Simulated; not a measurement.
# What PBE and CCSD(T) cost for SiPH7

SiPH7 has 9 atoms, and is taken here as neutral and with spin multiplicity 1. A run at the CCSD(T)/def2-TZVPP level (182 basis functions) took 17 s, on 2 threads of an Intel Xeon at 2.3 GHz. Every run below took under a minute.

Neighbour distances: P–H 1.42 Å, Si–H 1.48 to 1.49 Å. No bond of normal length joins SiH4 and PH3, which come within 3.31 Å. Single points, run with an electronic-structure code. Hardware for each run: 2 threads of an Intel Xeon at 2.3 GHz.

| Method | Basis | Energy (hartree) | Correlation energy (hartree) | HOMO–LUMO gap (eV) | Wall time | Notes |
| --- | --- | --- | --- | --- | --- | --- |
| LDA | def2-TZVPP (182 functions) | −632.52297 | – | – | 1.0 s |  |
| PBE-D4 | def2-TZVPP (182 functions) | −634.71070 | – | – | 1.6 s |  |
| B97M-V | def2-TZVPP (182 functions) | −634.87632 | – | – | 5.5 s |  |
| r²SCAN-D4 | def2-TZVPP (182 functions) | −634.97714 | – | – | 2.4 s |  |
| HF | STO-3G (25 functions) | −626.54217 | – | – | 0.15 s |  |
| B3LYP-D4 | def2-TZVPP (182 functions) | −635.10100 | – | – | 2.8 s |  |
| PBE0-D4 | def2-TZVPP (182 functions) | −634.77800 | – | 8.38 | 2.3 s |  |
| ωB97M-V | def2-TZVPP (182 functions) | −634.96410 | – | – | 6.5 s |  |
| PBE-QIDH | def2-TZVPP (182 functions) | −634.60496 | – | – | 4.9 s | 10 frozen orbitals |
| MP2 | def2-QZVPP (350 functions) | −634.09959 | −0.33926 | – | 11 s | 10 frozen orbitals |
| RPA@PBE | def2-TZVPP (182 functions) | −634.35834 | −0.65222 | – | 3.6 s | 10 frozen orbitals |
| CCSD(T) | def2-TZVPP (182 functions) | −634.12649 | −0.38569 | – | 17 s | 10 frozen orbitals |

With matching settings and hardware, PBE-QIDH/def2-TZVPP took about 3.1 times as long as PBE-D4/def2-TZVPP, RPA@PBE/def2-TZVPP about 2.3 times and CCSD(T)/def2-TZVPP about 10 times. No ratio to PBE-D4/def2-TZVPP is drawn for MP2/def2-QZVPP, since the runs differ in settings.

The CCSD(T)/def2-TZVPP run was launched with `dft run in.yaml --threads 2 --pin off --events-out ev --progress --plain --max-ram 4352MiB`.

Times are wall-clock times, each measured once on a shared host, where other jobs can slow it. The times of the program are those of a development build of December 2026. Unless noted, its times include a search for a lower state from other starts. Results belong to these settings; their convergence is not shown here.
